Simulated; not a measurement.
# What HF and r²SCAN cost for CH3FGa

CH3FGa has 6 atoms, and is taken here with a charge of −1 and with spin multiplicity 3, which need not be its ground state. A run at the r²SCAN-D4/def2-SVPD level (105 basis functions) took 5.7 s, on 1 thread of an Intel Xeon Platinum 8259CL (Cascade Lake).

Neighbour distances: Ga–F 1.34 Å, Ga–C 1.34 Å, Ga–H 1.12 to 1.23 Å. Single points, run with an electronic-structure code. Settings: unrestricted. Each run used 1 thread of an Intel Xeon Platinum 8259CL (Cascade Lake).

| Method | Basis | Energy (hartree) | Wall time | Notes |
| --- | --- | --- | --- | --- |
| r²SCAN-D4 | def2-SVPD (105 functions) | −2063.02591 | 5.7 s | no search from other starts |
| HF | STO-3G (31 functions) | −2037.01622 | 4.5 s |  |

No cost ratio is given, since the runs differ in settings. The highest filled level lies above zero in at least one run, where the extra charge is then held only by the finite basis. ⟨S²⟩ of the unrestricted determinant reaches 2.77, against 2.00 for a pure spin state.

The r²SCAN-D4/def2-SVPD run was launched with `dft run input.yaml --threads 1 --pin off --max-ram 2610MiB --events-out events.jsonl --progress --plain --runs-dir runs`.

Each time is the wall time of a single run on a host shared with other jobs, which makes it rough. The times of the program are those of a development build of December 2026. Unless noted, its times include a search for a lower state from other starts. The results hold for the settings shown, and need not be converged.
